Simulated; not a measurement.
The cost of calculations on Li3PS4

Li3PS4 has 8 atoms, and is taken here as neutral and with spin multiplicity 1. A run at the CCSD(T)/def2-TZVP level (227 basis functions) needed 3.6 min, on 4 threads of an Arm Neoverse N1, building on an earlier run. Every run below took under five minutes.

Neighbour distances: P–S 2.03 to 2.32 Å, Li–S 2.25 to 2.31 Å, Li–P 2.82 Å. Single points, computed with an electronic-structure code. Settings: def2-TZVP (227 functions); no search from other starts; started from an earlier run. Each run used 4 threads of an Arm Neoverse N1.

Method     Energy (hartree)  Correlation energy (hartree)  HOMO–LUMO gap (eV)  Dipole (D)  Wall time  Notes
LDA        −1949.95841       –                             2.62                –           2.9 s
PBE-D4     −1956.17772       –                             2.69                9.37        6.5 s      also forces
B97M-V     −1956.64665       –                             3.15                –           25 s
r²SCAN-D4  −1956.92664       –                             3.09                –           12 s
PBE0-D4    −1956.34006       –                             4.45                –           11 s
CCSD(T)    −1954.63756       −1.06941                      –                   –           3.6 min    25 frozen orbitals

No ratio to PBE-D4 is drawn for the higher levels, since the runs differ in settings.

The CCSD(T) run was launched with:
    dft run in.yaml --threads 4 --pin off --events-out ev --progress --plain --max-ram 8704MiB

Times are wall-clock times, each measured once on a host shared with other jobs, which makes it rough. The program was a development build of December 2026, and later builds may differ in speed. The results hold for the settings shown, and need not be converged.
